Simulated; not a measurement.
# How long does CCSD(T) take for AlSiH5Cl?

AlSiH5Cl (SMILES [SiH3][AlH2-][Cl]) has 8 atoms, and is taken here with a charge of −1 and with spin multiplicity 1. A run at the CCSD(T)/def2-SVPD level (115 basis functions) needed 9.9 s, on 2 threads of an Intel Xeon at 2.5 GHz (Skylake/Cascade Lake).

Neighbour distances: Al–Cl 2.26 Å, Al–Si 2.50 Å, Si–H 1.51 to 1.52 Å, Al–H 1.61 Å. Single points, run with an electronic-structure code. Each run used 2 threads of an Intel Xeon at 2.5 GHz (Skylake/Cascade Lake).
- PBE0 (def2-TZVPD, 177 functions; also forces): 9.0 s; energy −994.88883 hartree, HOMO–LUMO gap 6.14 eV
- MP2 (def2-TZVPPD, 232 functions; 15 frozen orbitals): 9.0 s; energy −993.83333 hartree, correlation energy −0.43106 hartree
- CCSD(T) (def2-SVPD, 115 functions; 15 frozen orbitals): 9.9 s; energy −993.48512 hartree, correlation energy −0.41494 hartree

No ratio to PBE0/def2-TZVPD is drawn for MP2/def2-TZVPPD or CCSD(T)/def2-SVPD, since the runs differ in settings.

Another geometry was used too. Neighbour distances: Al–Cl 2.09 Å, Al–Si 2.45 Å, Si–H 1.49 Å, Al–H 1.62 Å. Single point, computed with an electronic-structure code. Settings: def2-SVPD (115 functions); no search from other starts. r²SCAN-D4 took 3.6 s on 2 threads of an Intel Xeon at 2.5 GHz (Skylake/Cascade Lake). Result: energy −994.85670 hartree.

The CCSD(T)/def2-SVPD run was launched with `dft run input.yaml --threads 2 --pin off --max-ram 4350MiB --events-out events.jsonl --progress --plain --runs-dir runs`.

Times are wall-clock times, each measured once on a shared host, where other jobs can slow it. The program was a development build of December 2026, and later builds may differ in speed. Unless noted, its times include a search for a lower state from other starts. The results hold for the settings shown, and need not be converged.
